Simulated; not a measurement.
# Zn3H12Te3 at 6 levels of theory: results, times and hardware

Zn3H12Te3 has 18 atoms, and is taken here as neutral and with spin multiplicity 1. A run at the MP2/def2-SVP level (231 basis functions) took 13 s, on 4 threads of an Arm Neoverse V1, building on an earlier run. Every run below took under a minute.

Neighbour distances: Zn–Te 3.13 Å, Te–H 1.68 Å, Zn–H 1.56 to 1.57 Å. Single points, computed with an electronic-structure code. Settings: no search from other starts; core potential; started from an earlier run. Hardware for each run: 4 threads of an Arm Neoverse V1.

| Method | Basis | Energy (hartree) | Correlation energy (hartree) | HOMO–LUMO gap (eV) | Dipole (D) | Wall time | Notes |
| --- | --- | --- | --- | --- | --- | --- | --- |
| PBE-D4 | def2-TZVP (366 functions) | −6148.51762 | – | 3.14 | 0.21 | 14 s | also forces |
| r²SCAN-D4 | def2-TZVP (366 functions) | −6149.61869 | – | 3.50 | – | 23 s |  |
| PBE0-D4 | def2-TZVP (366 functions) | −6148.63094 | – | 4.92 | – | 40 s |  |
| r²SCAN0-D4 | def2-TZVP (366 functions) | −6149.41464 | – | 5.14 | – | 49 s |  |
| PBE-QIDH | def2-TZVP (366 functions) | −6147.27406 | – | – | – | 54 s | 39 frozen orbitals |
| MP2 | def2-SVP (231 functions) | −6141.83766 | −1.38352 | – | – | 13 s | 39 frozen orbitals |

No ratio to PBE-D4/def2-TZVP is drawn for the higher levels, since the runs differ in settings.

The MP2/def2-SVP run was launched with `dft run in.yaml --threads 4 --pin off --events-out ev --progress --plain --max-ram 6963MiB`.

Times are wall-clock times, each measured once on a host shared with other jobs, which makes it rough. The program was a development build of December 2026, and later builds may differ in speed. The results hold for the settings shown, and need not be converged.
